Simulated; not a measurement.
The cost of calculations on NbSb

The system is a crystal of composition NbSb. A relaxation of cell and atoms at the r²SCAN level (4 atoms, 8×8×8 k mesh) took 4.8 min, on 1 thread of an Intel Xeon at 2.5 GHz (Skylake/Cascade Lake). Every run below took under ten minutes.

Starting cell: 4 atoms, space group I4_1md, edges of 6.682 Å, angles of 148.7°, 148.7° and 44.8°, 20.05 Å³ per atom. Relaxation of cell and atoms, run with an electronic-structure code. Settings: plane waves to 500 eV with PAW; an 8×8×8 k mesh; no spin polarisation. r²SCAN took 4.8 min on 1 thread of an Intel Xeon at 2.5 GHz (Skylake/Cascade Lake). Result: relaxed volume 21.29 Å³/atom, gap 0.01 eV.

Starting cell: 4 atoms, space group I4_1md, edges of 6.622 Å, angles of 147.6°, 147.6° and 46.4°, 20.72 Å³ per atom. Relaxation of cell and atoms, run with an electronic-structure code. Settings: plane waves to 420 eV with PAW; a 16×16×16 k mesh; no spin polarisation. PBEsol took 4.9 min on 1 thread of an Intel Xeon Platinum 8375C (Ice Lake). Result: relaxed volume 20.72 Å³/atom, no gap.

The r²SCAN run was launched with:
    dft run input.yaml --threads 1 --pin off --max-ram 2560MiB --backend cpu --events-out ev --progress --plain --runs-dir out

Times are wall-clock times, each measured once on a host shared with other jobs, which makes it rough. The program was a development build of December 2026, and later builds may differ in speed. Gaps are read on the k mesh, which can miss the band edges. Results belong to these settings; their convergence is not shown here.
